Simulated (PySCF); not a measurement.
# What BLYP and CAM-B3LYP cost for C6H8O2

C6H8O2 (SMILES C#CC1COCOC1) has 16 atoms, and is taken here as neutral and with spin multiplicity 1. An NMR calculation at the CAM-B3LYP/pcSseg-1 level (176 basis functions) needed 32 s in PySCF, on 1 thread of an Arm Neoverse V1.

Neighbour distances: C–O 1.39 to 1.41 Å, C–C 1.20 to 1.54 Å, C–H 1.05 to 1.11 Å. NMR calculation, run with PySCF 2.14.0 (with in-house routines). Settings: pcSseg-1 (176 functions); density fitting; continuum solvent, benzene. CAM-B3LYP took 32 s on 1 thread of an Arm Neoverse V1. Result: mean C shielding 110.5 ppm, mean H shielding 27.96 ppm, HOMO–LUMO gap 10.93 eV.

Another geometry was used too. Neighbour distances: C–O 1.40 to 1.41 Å, C–C 1.20 to 1.54 Å, C–H 1.06 to 1.11 Å. Single point, computed with PySCF 2.14.0 (with in-house routines). Settings: 6-311G** (192 functions); density fitting; continuum solvent, chloroform. BLYP took 14 s on 1 thread of an Arm Neoverse V1. Result: energy −383.77786 hartree, HOMO–LUMO gap 6.08 eV, dipole 1.33 D.

Times are wall-clock times, each measured once on a host shared with other jobs, which makes it rough. The results hold for the settings shown, and need not be converged.
